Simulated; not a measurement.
How long does PBE0 take for Cu4Cl4?

Cu4Cl4 has 8 atoms, and is taken here with a charge of −1 and with spin multiplicity 2. A run at the PBE0-D4/def2-TZVP level (328 basis functions) took 33 s, on 4 threads of an AMD EPYC 7B13 (Zen 3).

Neighbour distances: Cu–Cu 2.47 to 2.78 Å, Cu–Cl 2.16 to 2.23 Å. Single points, run with an electronic-structure code. Settings: def2-TZVP (328 functions); unrestricted; no search from other starts. Hardware for each run: 4 threads of an AMD EPYC 7B13 (Zen 3).

Method     Energy (hartree)  Wall time  Notes
PBE-D4     −8401.69877       13 s       started from an earlier run
r²SCAN-D4  −8403.24857       35 s       started from an earlier run
PBE0-D4    −8401.81614       33 s

No ratio to PBE-D4 is drawn for r²SCAN-D4 or PBE0-D4, because of different settings or a start from an earlier run. The highest filled level lies above zero in at least one run, where the extra charge is then held only by the finite basis.

The PBE0-D4 run was launched with:
    dft run in.yaml --threads 4 --pin off --events-out ev --progress --plain --max-ram 6963MiB

Times are wall-clock times, each measured once on a host shared with other jobs, which makes it rough. The program was a development build of December 2026, and later builds may differ in speed. Results belong to these settings; their convergence is not shown here.
